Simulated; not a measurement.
# How long does r²SCAN take for SrH2?

The system is a crystal of composition SrH2. A relaxation of cell and atoms at the r²SCAN level (12 atoms, 4×6×4 k mesh) finished in 1.8 min, on 1 thread of an Arm Neoverse V1.

Starting cell: 12 atoms, space group Pnma, edges of 6.349, 3.853 and 7.303 Å, angles of 90°, 14.89 Å³ per atom. Relaxations of cell and atoms, computed with an electronic-structure code. Settings: a 4×6×4 k mesh; no spin polarisation. Each run used 1 thread of an Arm Neoverse V1.

| Method | Basis | Relaxed volume (Å³/atom) | Gap (eV) | Wall time |
| --- | --- | --- | --- | --- |
| PBE | PAW, 420 eV | 14.92 | 3.18 | 55 s |
| r²SCAN | PAW, 500 eV | 14.84 | 3.69 | 1.8 min |

No cost ratio is given, since the runs differ in settings.

The r²SCAN run was launched with `dft run input.yaml --threads 1 --pin off --max-ram 2560MiB --backend cpu --events-out ev --progress --plain --runs-dir out`.

Each time is the wall time of a single run on a host shared with other jobs, which makes it rough. The program was a development build of December 2026, and later builds may differ in speed. Gaps are read on the k mesh, which can miss the band edges. The results hold for the settings shown, and need not be converged.
